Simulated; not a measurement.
# Timings for Be2Zn3Se5: PBE, r²SCAN and more

The system is a crystal of composition Be2Zn3Se5. A run at the r²SCAN level (10 atoms, 10×10×10 k mesh) needed 7.6 min, on 4 threads of an Arm Neoverse V2.

Cell: 10 atoms, space group I-4m2, edges of 14.199 Å, angles of 164.3°, 164.3° and 22.3°, 20.95 Å³ per atom. Single points, run with an electronic-structure code. Settings: a 10×10×10 k mesh; no spin polarisation. Each run used 4 threads of an Arm Neoverse V2.
- PBE (plane waves to 420 eV with PAW; started from an earlier run; also analysis of states): 49 s; gap 1.87 eV
- PBEsol (plane waves to 420 eV with PAW; also forces, stress, bands on a path, DOS, Bader charges and populations): 4.6 min; gap 1.76 eV, pressure −2.8 GPa, largest force 0.125 eV/Å
- r²SCAN (plane waves to 500 eV with PAW; also forces, stress, bands on a path, DOS, Bader charges, populations and fields on a grid): 7.6 min; gap 2.44 eV, pressure −1.7 GPa, largest force 0.165 eV/Å

No ratio to PBE is drawn for r²SCAN, since the runs differ in settings.

The r²SCAN run was launched with `dft run input.yaml --threads 4 --pin off --max-ram 8192MiB --backend cpu --events-out ev --progress --plain --runs-dir out`.

Times are wall-clock times, each measured once on a host shared with other jobs, which makes it rough. The program was a development build of December 2026, and later builds may differ in speed. Gaps are read on the k mesh, which can miss the band edges. The results hold for the settings shown, and need not be converged.
